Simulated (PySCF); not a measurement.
How long does PBE0 take for C10H18O4?

C10H18O4 (SMILES CCC(OC(C)=O)C(CC)OC(C)=O) has 32 atoms, and is taken here as neutral and with spin multiplicity 1. An NMR calculation at the PBE0/6-31G* level (232 basis functions) needed 61 s in PySCF, on 1 thread of an Arm Neoverse V2.

Neighbour distances: C–O 1.20 to 1.43 Å, C–C 1.50 to 1.54 Å, C–H 1.09 to 1.10 Å. NMR calculations, computed with PySCF 2.14.0 (with in-house routines). Settings: 6-31G* (232 functions); density fitting. Hardware for each run: 1 thread of an Arm Neoverse V2.

Method   Mean C shielding (ppm)  Mean H shielding (ppm)  HOMO–LUMO gap (eV)  Wall time
PBE0     137.3                   30.48                   8.06                61 s
ωB97X-D  137.5                   30.58                   11.87               68 s

No ratio is drawn from the two times, since the runs differ in settings.

Each time is the wall time of a single run on a host shared with other jobs, which makes it rough. Results belong to these settings; their convergence is not shown here.
